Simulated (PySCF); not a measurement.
# The cost of calculations on C7H3N3

C7H3N3 (SMILES N#CC=C=CC(C#N)C#N) has 13 atoms, and is taken here as neutral and with spin multiplicity 1. An NMR calculation at the PBE0/pcSseg-1 level (185 basis functions) took 33 s in PySCF, on 1 thread of an Arm Neoverse V1.

Neighbour distances: C–N 1.14 to 1.15 Å, C–C 1.29 to 1.52 Å, C–H 1.08 to 1.10 Å. NMR calculation, computed with PySCF 2.14.0 (with in-house routines). Settings: pcSseg-1 (185 functions); density fitting. PBE0 took 33 s on 1 thread of an Arm Neoverse V1. Result: mean C shielding 76.4 ppm, mean H shielding 26.53 ppm, HOMO–LUMO gap 6.65 eV.

Neighbour distances: C–N 1.14 to 1.15 Å, C–C 1.29 to 1.52 Å, C–H 1.08 to 1.10 Å. NMR calculation, run with PySCF 2.14.0 (with in-house routines). Settings: pcSseg-1 (185 functions); density fitting; continuum solvent, dimethylsulfoxide. KT3 took 19 s on 1 thread of an Arm Neoverse V1. Result: mean C shielding 81.8 ppm, mean H shielding 26.09 ppm, HOMO–LUMO gap 4.67 eV.

Times are wall-clock times, each measured once on a shared host, where other jobs can slow it. The results hold for the settings shown, and need not be converged.
